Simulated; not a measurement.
# The cost of calculations on GaP

The system is a periodic cell of composition GaP. A run at the HSE06 level (64 atoms, 1×1×1 shifted k mesh) needed 42 s, on one NVIDIA GB300 GPU and 8 threads of an Arm Neoverse V2. Every run below took under five minutes.

Cell: 64 atoms, space group F-43m, edges of 10.877 Å, angles of 90°, 20.11 Å³ per atom. Single points with forces, populations and analysis of states, computed with an electronic-structure code. Settings: a 1×1×1 shifted k mesh; no spin polarisation; symmetry off.
- LDA (plane waves to 420 eV with PAW): 15 s on one NVIDIA H100 GPU and 2 threads of an AMD EPYC 7R13 (Zen 3); gap 1.87 eV, largest force 0.022 eV/Å
- PBE (plane waves to 420 eV with PAW): 16 s on one NVIDIA H100 GPU and 2 threads of an AMD EPYC 7R13 (Zen 3); gap 2.04 eV, largest force 0.024 eV/Å
- r²SCAN (plane waves to 500 eV with PAW): 14 s on one NVIDIA GB300 GPU and 8 threads of an Arm Neoverse V2; gap 2.40 eV, largest force 0.023 eV/Å
- HSE06 (plane waves to 420 eV with PAW): 42 s on one NVIDIA GB300 GPU and 8 threads of an Arm Neoverse V2; gap 2.86 eV, largest force 0.014 eV/Å
- PBE0 (plane waves to 420 eV with PAW): 67 s on one NVIDIA H100 GPU and 2 threads of an AMD EPYC 7R13 (Zen 3); gap 3.55 eV, largest force 0.014 eV/Å

No ratio to PBE is drawn for r²SCAN, HSE06 or PBE0, because of different hardware or settings or a GPU on a shared host. The gap is 0.82 eV wider with HSE06 than with PBE.

The PBE0 run was launched with `dft run in.yaml --threads 2 --pin off --max-ram 19000MiB --runs-dir r --events-out ev --progress --plain --backend cuda --devices 0, --max-vram 18GiB`.

Times are wall-clock times, each measured once on a host shared with other jobs, which makes it rough. Other jobs may have used the GPU too. The times of the program are those of a development build of December 2026. Gaps are read on the k mesh, which can miss the band edges. Results belong to these settings; their convergence is not shown here.
